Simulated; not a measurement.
# How long does MP2 take for CHAlBF?

CHAlBF (SMILES F[B+][CH][Al]) has 5 atoms, and is taken here with a charge of +1 and with spin multiplicity 2. A run at the MP2/def2-TZVPP level (149 basis functions) took 5.4 s, on 1 thread of an Intel Xeon 6975P-C (Granite Rapids). Every run below took under ten seconds.

Neighbour distances: Al–C 1.87 Å, B–F 1.26 Å, B–C 1.40 Å, C–H 1.09 Å. Single points, run with an electronic-structure code. Settings: unrestricted. Each run used 1 thread of an Intel Xeon 6975P-C (Granite Rapids).
- PBE0 (def2-TZVPD, 166 functions; also forces): 5.7 s; energy −405.30919 hartree
- MP2 (def2-TZVPP, 149 functions; 8 frozen orbitals): 5.4 s; energy −404.82060 hartree, correlation energy −0.51429 hartree
- CCSD(T) (def2-SVP, 65 functions; 8 frozen orbitals): 3.3 s; energy −404.46383 hartree, correlation energy −0.44001 hartree

No ratio to PBE0/def2-TZVPD is drawn for MP2/def2-TZVPP or CCSD(T)/def2-SVP, since the runs differ in settings.

Another geometry was used too. Neighbour distances: Al–C 1.93 Å, B–F 1.25 Å, B–C 1.41 Å, C–H 1.09 Å. Single point, computed with an electronic-structure code. Settings: def2-SVP (65 functions); unrestricted; no search from other starts. r²SCAN-D4 took 1.6 s on 1 thread of an Intel Xeon 6975P-C (Granite Rapids). Result: energy −405.21449 hartree.

The MP2/def2-TZVPP run was launched with `dft run input.yaml --threads 1 --pin off --max-ram 2610MiB --events-out events.jsonl --progress --plain --runs-dir runs`.

Each time is the wall time of a single run on a host shared with other jobs, which makes it rough. The program was a development build of December 2026, and later builds may differ in speed. Unless noted, its times include a search for a lower state from other starts. The results hold for the settings shown, and need not be converged.
